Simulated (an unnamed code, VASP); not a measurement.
# Timings for Si16HO32: PBE, HSE06 and more

The system is a supercell of composition Si16HO32. A run at the HSE06 level (49 atoms, 1×1×1 k mesh) finished in 26 s in the unnamed code, on one NVIDIA H100 GPU and 2 threads of an AMD EPYC 7R13 (Zen 3), building on an earlier run.

Cell: 49 atoms, edges of 10.098 Å, angles of 119.6°, 119.6° and 90.7°, 14.95 Å³ per atom. Single points with forces, computed with the unnamed code. Settings: a 1×1×1 k mesh; spin-polarised; total moment held. Each run used one NVIDIA H100 GPU and 2 threads of an AMD EPYC 7R13 (Zen 3).
- PBE (plane waves to 420 eV with PAW (an earlier set); started from an earlier run): 1.9 s; gap 4.29 eV, largest force 0.020 eV/Å, net moment 1.00 μB
- r²SCAN (plane waves to 500 eV with PAW (an earlier set)): 3.3 s; gap 4.46 eV, largest force 0.290 eV/Å, net moment 1.00 μB
- HSE06 (plane waves to 420 eV with PAW (an earlier set); started from an earlier run; also populations, field gradients and analysis of states): 26 s; gap 5.93 eV, largest force 0.346 eV/Å, net moment 1.00 μB

No ratio to PBE is drawn for r²SCAN or HSE06, since the runs differ in settings. From PBE to HSE06 the gap goes from 4.29 to 5.93 eV.

The cell is the same as above. Single points with forces, stress and populations, computed with VASP 6.6.1. Settings: a 1×1×1 k mesh; spin-polarised; total moment held.
- PBE (plane waves to 520 eV with PAW (H, O, Si)): pressure 0.0 GPa, largest force 0.035 eV/Å, net moment 1.00 μB
- r²SCAN (plane waves to 580 eV with PAW (H, O, Si)): pressure −4.4 GPa, largest force 0.298 eV/Å, net moment 1.00 μB
- HSE06 (plane waves to 520 eV with PAW (H, O, Si); PRECFOCK = Fast; also field gradients): pressure −4.6 GPa, largest force 0.367 eV/Å, net moment 1.00 μB

Each step of the HSE06 (VASP) run was launched with `mpirun -np 4 vasp_std > vasp.out`.

Each time is the wall time of a single run on a shared host, where other jobs can slow it. Other jobs may have used the GPU too. The unnamed code was a development build of December 2026, and later builds may differ in speed. With spin, its times can include a search for a lower state. Gaps lie between the cell's highest filled and lowest empty level on the k mesh. The 1×1×1 mesh is coarse, and a denser one would cost more. Results belong to these settings; their convergence is not shown here.
